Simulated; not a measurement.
# The cost of calculations on CuB

CuB has 2 atoms, and is taken here as neutral and with spin multiplicity 5, which need not be its ground state. A run at the RPA@PBE/def2-TZVPP level (95 basis functions) finished in 4.0 s, on one NVIDIA H100 GPU and 2 threads of an AMD EPYC 7R13 (Zen 3).

Neighbour distances: Cu–B 1.89 Å. Single points, run with an electronic-structure code. Settings: def2-TZVPP (95 functions); unrestricted.

| Method | Energy (hartree) | Correlation energy (hartree) | Dipole (D) | Wall time | Hardware | Notes |
| --- | --- | --- | --- | --- | --- | --- |
| LDA | −1662.04283 | – | – | 2.4 s | 1 × NVIDIA H100 + 2 threads, AMD EPYC 7R13 (Zen 3) |  |
| PBE | −1664.81659 | – | – | 2.8 s | 1 × NVIDIA H100 + 2 threads, AMD EPYC 7R13 (Zen 3) |  |
| r²SCAN | −1665.08069 | – | 2.66 | 3.6 s | 1 × NVIDIA H100 + 2 threads, AMD EPYC 7R13 (Zen 3) | also forces |
| HF | −1663.43127 | – | – | 21 s | 1 thread, AMD EPYC 7R13 (Zen 3) |  |
| B3LYP | −1665.14147 | – | – | 1.3 s | 1 × NVIDIA H100 + 2 threads, AMD EPYC 7R13 (Zen 3) |  |
| PBE0 | −1664.81622 | – | 3.14 | 1.7 s | 1 × NVIDIA H100 + 2 threads, AMD EPYC 7R13 (Zen 3) | also forces |
| ωB97M-V | −1664.97674 | – | 3.60 | 3.4 s | 1 × NVIDIA H100 + 2 threads, AMD EPYC 7R13 (Zen 3) | also forces |
| B2PLYP | −1664.76878 | – | – | 2.5 s | 1 × NVIDIA H100 + 2 threads, AMD EPYC 7R13 (Zen 3) | 10 frozen orbitals |
| RPA@PBE | −1664.07364 | −0.73080 | – | 4.0 s | 1 × NVIDIA H100 + 2 threads, AMD EPYC 7R13 (Zen 3) | 10 frozen orbitals |

No ratio to PBE is drawn for the higher levels, because of different settings or searches for a lower state.

The RPA@PBE run was launched with `dft run in.yaml --threads 2 --pin off --events-out ev --progress --plain --max-ram 15360MiB --backend cuda --devices 0, --max-vram 18GiB`.

Each time is the wall time of a single run on a shared host, where other jobs can slow it. Other jobs may have used the GPU too. The times of the program are those of a development build of December 2026. Unless noted, its times include a search for a lower state from other starts. The results hold for the settings shown, and need not be converged.
